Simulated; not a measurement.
# What HF and r²SCAN cost for C6H10S

C6H10S (SMILES S=CCC1CCC1) has 17 atoms, and is taken here as neutral and with spin multiplicity 1. A run at the r²SCAN-D4/def2-SVP level (152 basis functions) took 2.1 s, on 4 threads of an Arm Neoverse V1.

Neighbour distances: C–S 1.61 Å, C–C 1.48 to 1.54 Å, C–H 1.09 to 1.10 Å. Single points, run with an electronic-structure code. Each one ran with 4 threads of an Arm Neoverse V1.

| Method | Basis | Energy (hartree) | Wall time | Notes |
| --- | --- | --- | --- | --- |
| r²SCAN-D4 | def2-SVP (152 functions) | −632.32897 | 2.1 s | no search from other starts |
| HF | STO-3G (49 functions) | −623.38475 | 0.22 s |  |

No ratio is drawn from the two times, since the runs differ in settings.

The r²SCAN-D4/def2-SVP run was launched with `dft run input.yaml --threads 4 --pin off --max-ram 7830MiB --events-out events.jsonl --progress --plain --runs-dir runs`.

Each time is the wall time of a single run on a shared host, where other jobs can slow it. The program was a development build of December 2026, and later builds may differ in speed. Unless noted, its times include a search for a lower state from other starts. The results hold for the settings shown, and need not be converged.
